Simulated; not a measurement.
# The cost of calculations on C5H4BNO

C5H4BNO (SMILES N#CB1C=CC(O)=C1) has 12 atoms, and is taken here as neutral and with spin multiplicity 1. A run at the CCSD(T)/def2-SVP level (132 basis functions) needed 64 s, on 2 threads of an Intel Xeon at 2.5 GHz (Skylake/Cascade Lake). Every run below took under five minutes.

Neighbour distances include: C–O 1.33 Å, C–N 1.17 Å, C–C 1.34 to 1.51 Å, B–C 1.53 to 1.61 Å. Single points, computed with an electronic-structure code. Each run used 2 threads of an Intel Xeon at 2.5 GHz (Skylake/Cascade Lake).

| Method | Basis | Energy (hartree) | Correlation energy (hartree) | Wall time | Notes |
| --- | --- | --- | --- | --- | --- |
| MP2 | def2-TZVPP (304 functions) | −347.04040 | −1.27469 | 41 s | 8 frozen orbitals |
| CCSD(T) | def2-SVP (132 functions) | −346.49819 | −1.12876 | 64 s | 8 frozen orbitals |

No ratio is drawn from the two times, since the runs differ in settings.

Another geometry was used too. Neighbour distances include: C–O 1.33 Å, C–N 1.15 Å, C–C 1.33 to 1.49 Å, B–C 1.51 to 1.60 Å. Single point, run with an electronic-structure code. Settings: def2-SVP (132 functions); no search from other starts. r²SCAN-D4 took 8.8 s on 2 threads of an Intel Xeon at 2.5 GHz (Skylake/Cascade Lake). Result: energy −347.25893 hartree, HOMO–LUMO gap 1.85 eV.

The CCSD(T)/def2-SVP run was launched with `dft run input.yaml --threads 2 --pin off --max-ram 5220MiB --events-out events.jsonl --progress --plain --runs-dir runs`.

Each time is the wall time of a single run on a host shared with other jobs, which makes it rough. The times of the program are those of a development build of December 2026. Unless noted, its times include a search for a lower state from other starts. Results belong to these settings; their convergence is not shown here.
